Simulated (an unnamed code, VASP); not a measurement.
# What PBE and HSE06 cost for Ga3BAs4

The system is a crystal of composition Ga3BAs4. A run at the HSE06 level (8 atoms, 4×4×2 k mesh) took 5.4 min in the unnamed code, on 4 threads of an Intel Xeon at 2.5 GHz (Skylake/Cascade Lake).

Cell: 8 atoms, space group P-4m2, edges of 3.833, 3.833 and 11.063 Å, angles of 90°, 20.31 Å³ per atom. Single points with forces, stress and bands on a path, computed with the unnamed code. Settings: no spin polarisation. Hardware for each run: 4 threads of an Intel Xeon at 2.5 GHz (Skylake/Cascade Lake).

| Method | Basis | k mesh | Gap (eV) | Pressure (GPa) | Largest force (eV/Å) | Wall time | Notes |
| --- | --- | --- | --- | --- | --- | --- | --- |
| PBE | PAW, 420 eV | 6×6×2 | 0.54 | 2.6 | 0.217 | 27 s |  |
| r²SCAN | PAW, 500 eV | 6×6×2 | 0.80 | 0.0 | 0.000 | 29 s | also fields on a grid |
| HSE06 | PAW, 420 eV | 4×4×2 | 1.26 | 0.4 | 0.153 | 5.4 min |  |
| PBE0 | PAW, 420 eV | 4×4×2 | 1.92 | 0.2 | 0.135 | 5.1 min |  |

No ratio to PBE is drawn for r²SCAN, HSE06 or PBE0, since the runs differ in settings.

Starting cell: 8 atoms, space group P-4m2, edges of 3.873, 3.873 and 11.196 Å, angles of 90°, 21.00 Å³ per atom. Relaxation of cell and atoms, run with VASP 6.6.1. Settings: plane waves to 550 eV with PAW (As, B, Ga_d); a 6×6×2 k mesh; no spin polarisation. r²SCAN result: relaxed volume 20.34 Å³/atom, gap 0.79 eV.

r²SCAN includes a first relaxation with PBE.

The HSE06 run was launched with `dft run input.yaml --threads 4 --pin off --max-ram 6451MiB --backend cpu --events-out ev --progress --plain --runs-dir out`.

Times are wall-clock times, each measured once on a shared host, where other jobs can slow it. The unnamed code was a development build of December 2026, and later builds may differ in speed. Gaps are read on the k mesh, which can miss the band edges. The results hold for the settings shown, and need not be converged.
